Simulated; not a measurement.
# Timings for C2H10Si2: PBE, CCSD(T) and more

C2H10Si2 has 14 atoms, and is taken here as neutral and with spin multiplicity 1. A run at the CCSD(T)/def2-TZVPP level (286 basis functions) needed 80 s, on 8 threads of an Arm Neoverse V2. Every run below took under five minutes.

Neighbour distances: Si–Si 2.35 Å, Si–C 1.75 to 2.20 Å, Si–H 1.49 to 1.66 Å, C–H 1.08 to 1.10 Å. The geometry comes from a search for a transition state. Single points, computed with an electronic-structure code. Each run used 8 threads of an Arm Neoverse V2.

| Method | Basis | Energy (hartree) | Correlation energy (hartree) | HOMO–LUMO gap (eV) | Wall time | Notes |
| --- | --- | --- | --- | --- | --- | --- |
| LDA | def2-TZVPP (286 functions) | −658.00385 | – | – | 0.90 s |  |
| PBE-D4 | def2-TZVPP (286 functions) | −660.71750 | – | – | 1.2 s |  |
| B97M-V | def2-TZVPP (286 functions) | −660.98396 | – | – | 5.5 s |  |
| r²SCAN-D4 | def2-TZVPP (286 functions) | −661.02575 | – | – | 2.4 s |  |
| HF | STO-3G (38 functions) | −651.57902 | – | – | 0.10 s |  |
| B3LYP-D4 | def2-TZVPP (286 functions) | −661.19781 | – | – | 1.6 s |  |
| PBE0-D4 | def2-TZVPP (286 functions) | −660.78782 | – | 4.49 | 1.7 s |  |
| ωB97M-V | def2-TZVPP (286 functions) | −661.01034 | – | – | 4.7 s |  |
| B2PLYP | def2-TZVPP (286 functions) | −660.79404 | – | – | 3.1 s | 12 frozen orbitals |
| MP2 | def2-QZVPP (554 functions) | −660.01738 | −0.68508 | – | 14 s | 12 frozen orbitals |
| RPA@PBE | def2-TZVPP (286 functions) | −660.42295 | −1.16941 | – | 3.2 s | 12 frozen orbitals |
| CCSD(T) | def2-TZVPP (286 functions) | −660.04450 | −0.73455 | – | 80 s | 12 frozen orbitals |

With matching settings and hardware, B2PLYP/def2-TZVPP took about 2.5 times as long as PBE-D4/def2-TZVPP, RPA@PBE/def2-TZVPP about 2.6 times and CCSD(T)/def2-TZVPP about 64 times. No ratio to PBE-D4/def2-TZVPP is drawn for MP2/def2-QZVPP, since the runs differ in settings.

The CCSD(T)/def2-TZVPP run was launched with `dft run in.yaml --threads 8 --pin off --events-out ev --progress --plain --max-ram 19148MiB`.

Each time is the wall time of a single run on a shared host, where other jobs can slow it. The program was a development build of December 2026, and later builds may differ in speed. Unless noted, its times include a search for a lower state from other starts. Results belong to these settings; their convergence is not shown here.
